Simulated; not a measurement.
# Timings for C16H10: PBE and PBE0

C16H10 (SMILES c1ccc2c(c1)-c1cccc3cccc-2c13) has 26 atoms, and is taken here as neutral and with spin multiplicity 3, which need not be its ground state. A run at the PBE0-D4/def2-SVP level (274 basis functions) took 40 s, on 4 threads of an Arm Neoverse V1.

Neighbour distances: C–C 1.39 to 1.47 Å, C–H 1.10 Å. Single points, run with an electronic-structure code. Settings: def2-SVP (274 functions); unrestricted; no search from other starts. Hardware for each run: 4 threads of an Arm Neoverse V1.
- PBE-D4 (started from an earlier run): 15 s; energy −614.48536 hartree
- PBE0-D4: 40 s; energy −614.53155 hartree

No ratio is drawn from the two times, since the runs differ in settings.

The PBE0-D4 run was launched with `dft run in.yaml --threads 4 --pin off --events-out ev --progress --plain --max-ram 6963MiB`.

Times are wall-clock times, each measured once on a shared host, where other jobs can slow it. The times of the program are those of a development build of December 2026. Results belong to these settings; their convergence is not shown here.
